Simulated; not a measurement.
# What PBE and r²SCAN cost for CoSi17N23

The system is a supercell of composition CoSi17N23 with a charge of −1 per cell. A run at the r²SCAN level (41 atoms, 1×1×1 shifted k mesh) finished in 3.4 min, on 8 threads of an Arm Neoverse V2.

Cell: 41 atoms, edges of 7.663, 7.663 and 8.778 Å, angles of 90°, 90° and 120°, 10.89 Å³ per atom. Single points with forces, computed with an electronic-structure code. Settings: spin-polarised; total moment held. Each one ran with 8 threads of an Arm Neoverse V2.
- PBE (plane waves to 420 eV with PAW (an earlier set); 2×2×2 shifted mesh; started from an earlier run; also populations, field gradients and analysis of states): 28 s; gap 0.46 eV, largest force 0.278 eV/Å, net moment 1.00 μB
- r²SCAN (plane waves to 500 eV with PAW (an earlier set); 1×1×1 shifted mesh): 3.4 min; gap 1.09 eV, largest force 0.663 eV/Å, net moment 1.00 μB

No cost ratio is given, since the runs differ in settings.

The r²SCAN run was launched with `dft run input.yaml --threads 8 --pin off --max-ram 18841MiB --backend cpu --events-out ev --progress --plain --runs-dir out`.

Each time is the wall time of a single run on a shared host, where other jobs can slow it. The times of the program are those of a development build of December 2026. With spin, its times can include a search for a lower state. Gaps lie between the cell's highest filled and lowest empty level on the k mesh. The 1×1×1 mesh is coarse, and a denser one would cost more. Some runs may not have reached the lowest state. The results hold for the settings shown, and need not be converged.
